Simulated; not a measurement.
Timings for AlBN2: PBE, HSE06 and more

The system is a crystal of composition AlBN2. A run at the HSE06 level (8 atoms, 6×6×4 k mesh) needed 7.1 min, on 4 threads of an Intel Xeon at 2.5 GHz (Skylake/Cascade Lake). Every run below took under ten minutes.

Cell: 8 atoms, space group Cm, edges of 4.847, 4.847 and 4.976 Å, angles of 98.6°, 98.6° and 33.7°, 8.02 Å³ per atom. Single points with forces, stress and bands on a path, run with an electronic-structure code. Settings: no spin polarisation. Hardware for each run: 4 threads of an Intel Xeon at 2.5 GHz (Skylake/Cascade Lake).

Method  Basis        k mesh   Gap (eV)  Pressure (GPa)  Largest force (eV/Å)  Wall time  Notes
PBE     PAW, 420 eV  10×10×6  3.19      4.7             0.268                 22 s
r²SCAN  PAW, 500 eV  10×10×6  3.76      0.0             0.001                 34 s
HSE06   PAW, 420 eV  6×6×4    4.43      −2.3            0.175                 7.1 min    also fields on a grid
PBE0    PAW, 420 eV  6×6×4    5.18      −2.3            0.163                 7.1 min

No ratio to PBE is drawn for r²SCAN, HSE06 or PBE0, since the runs differ in settings.

Starting cell: 8 atoms, space group Cm, edges of 4.870, 4.870 and 5.011 Å, angles of 98.5°, 98.5° and 33.7°, 8.15 Å³ per atom. Relaxation of cell and atoms, run with an electronic-structure code. Settings: plane waves to 500 eV with PAW; an 8×8×6 k mesh; no spin polarisation. r²SCAN took 1.8 min on 4 threads of an Intel Xeon at 2.5 GHz (Skylake/Cascade Lake). Result: relaxed volume 8.02 Å³/atom, gap 3.76 eV.

The HSE06 run was launched with:
    dft run input.yaml --threads 4 --pin off --max-ram 6451MiB --backend cpu --events-out ev --progress --plain --runs-dir out

Times are wall-clock times, each measured once on a shared host, where other jobs can slow it. The program was a development build of December 2026, and later builds may differ in speed. Gaps are read on the k mesh, which can miss the band edges. Results belong to these settings; their convergence is not shown here.
